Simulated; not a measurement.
# The cost of calculations on InSiAsH5

InSiAsH5 has 8 atoms, and is taken here as neutral and with spin multiplicity 2. A run at the r²SCAN-D4/def2-SVP level (101 basis functions) finished in 5.7 s, on 2 threads of an Arm Neoverse V2. Every run below took under ten seconds.

Neighbour distances include: In–As 3.10 Å, In–Si 2.89 Å, Si–As 2.46 Å, As–H 1.47 to 1.51 Å. No bond of normal length joins InSiAsH4 and H, which come within 2.23 Å. Single points, run with an electronic-structure code. Settings: unrestricted. Hardware for each run: 2 threads of an Arm Neoverse V2.

| Method | Basis | Energy (hartree) | Wall time | Notes |
| --- | --- | --- | --- | --- |
| r²SCAN-D4 | def2-SVP (101 functions) | −2718.05460 | 5.7 s | no search from other starts; core potential |
| HF | STO-3G (59 functions) | −8180.43455 | 2.6 s |  |

No ratio is drawn from the two times, since the runs differ in settings.

The r²SCAN-D4/def2-SVP run was launched with `dft run input.yaml --threads 2 --pin off --max-ram 4350MiB --events-out events.jsonl --progress --plain --runs-dir runs`.

Times are wall-clock times, each measured once on a shared host, where other jobs can slow it. The times of the program are those of a development build of December 2026. Unless noted, its times include a search for a lower state from other starts. Results belong to these settings; their convergence is not shown here.
